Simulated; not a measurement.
Ga31As33 at 2 levels of theory: results, times and hardware

The system is a supercell of composition Ga31As33. A run at the HSE06 level (64 atoms, 2×2×2 k mesh) finished in 41 min, on 16 threads of an Intel Xeon at 2.5 GHz (Skylake/Cascade Lake).

Cell: 64 atoms, edges of 11.320 Å, angles of 90°, 22.67 Å³ per atom. Single point with forces, populations and analysis of states, computed with an electronic-structure code. Settings: plane waves to 500 eV with PAW; a 1×1×1 shifted k mesh; no spin polarisation; symmetry off. r²SCAN took 8.0 s on one NVIDIA GB300 GPU and 8 threads of an Arm Neoverse V2. Result: gap 1.06 eV, largest force 0.135 eV/Å.

Another structure of this composition: 64 atoms, edges of 11.307 Å, angles of 90°, 22.58 Å³ per atom. Single point with forces, run with an electronic-structure code. Settings: plane waves to 420 eV with PAW; a 2×2×2 k mesh; no spin polarisation. HSE06 took 41 min on 16 threads of an Intel Xeon at 2.5 GHz (Skylake/Cascade Lake). Result: gap 0.43 eV, largest force 0.112 eV/Å.

The HSE06 run was launched with:
    dft run input.yaml --threads 16 --pin off --max-ram 112640MiB --backend cpu --events-out ev --progress --plain --runs-dir out

Times are wall-clock times, each measured once on a host shared with other jobs, which makes it rough. Other jobs may have used the GPU too. The times of the program are those of a development build of December 2026. Gaps lie between the cell's highest filled and lowest empty level on the k mesh. Results belong to these settings; their convergence is not shown here.
